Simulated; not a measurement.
# Timings for BH2S2: LDA, CCSD(T) and more

BH2S2 (SMILES S[B]S) has 5 atoms, and is taken here as neutral and with spin multiplicity 2. A run at the CCSD(T)/def2-QZVPP level (257 basis functions) finished in 71 s, on one NVIDIA H100 GPU and 2 threads of an AMD EPYC 7R13 (Zen 3). Every run below took under five minutes.

Neighbour distances: B–S 1.75 Å, S–H 1.36 Å. Single points, computed with an electronic-structure code. Settings: unrestricted.

| Method | Basis | Energy (hartree) | Correlation energy (hartree) | Dipole (D) | Wall time | Hardware | Notes |
| --- | --- | --- | --- | --- | --- | --- | --- |
| LDA | def2-TZVPP (143 functions) | −819.41789 | – | – | 1.0 s | 2 threads, AMD EPYC 7R13 (Zen 3) |  |
| revPBE-D4 | def2-TZVPP (143 functions) | −822.31945 | – | – | 1.6 s | 2 threads, AMD EPYC 7R13 (Zen 3) |  |
| B97M-V | def2-TZVPP (143 functions) | −822.26405 | – | – | 4.9 s | 2 threads, AMD EPYC 7R13 (Zen 3) |  |
| r²SCAN-D4 | def2-TZVPP (143 functions) | −822.38863 | – | 1.93 | 3.7 s | 2 threads, AMD EPYC 7R13 (Zen 3) | also forces |
| HSE06-D4 | def2-TZVPP (143 functions) | −822.12826 | – | – | 2.4 s | 2 threads, AMD EPYC 7R13 (Zen 3) |  |
| LC-ωPBE | def2-TZVPP (143 functions) | −822.19894 | – | – | 2.3 s | 2 threads, AMD EPYC 7R13 (Zen 3) |  |
| PBE0-D4 | def2-TZVPP (143 functions) | −822.14503 | – | – | 2.1 s | 2 threads, AMD EPYC 7R13 (Zen 3) |  |
| PBE-QIDH | def2-TZVPP (143 functions) | −821.96145 | – | – | 3.0 s | 2 threads, AMD EPYC 7R13 (Zen 3) | 11 frozen orbitals |
| RPA@PBE | def2-TZVPP (143 functions) | −821.65757 | −0.75590 | – | 2.3 s | 2 threads, AMD EPYC 7R13 (Zen 3) | 11 frozen orbitals |
| CCSD(T) | def2-TZVPP (143 functions) | −821.43431 | −0.49333 | – | 42 s | 1 × NVIDIA H100 + 2 threads, AMD EPYC 7R13 (Zen 3) | 11 frozen orbitals |
| CCSD(T) | def2-QZVPP (257 functions) | −821.49199 | −0.52780 | – | 71 s | 1 × NVIDIA H100 + 2 threads, AMD EPYC 7R13 (Zen 3) | 11 frozen orbitals |

No ratio to LDA/def2-TZVPP is drawn for the higher levels, because of different hardware or settings or searches for a lower state.

The CCSD(T)/def2-QZVPP run was launched with `dft run in.yaml --threads 2 --pin off --events-out ev --progress --plain --max-ram 32768MiB --backend cuda --devices 0, --max-vram 18GiB`.

Times are wall-clock times, each measured once on a host shared with other jobs, which makes it rough. Other jobs may have used the GPU too. The program was a development build of December 2026, and later builds may differ in speed. Unless noted, its times include a search for a lower state from other starts. The results hold for the settings shown, and need not be converged.
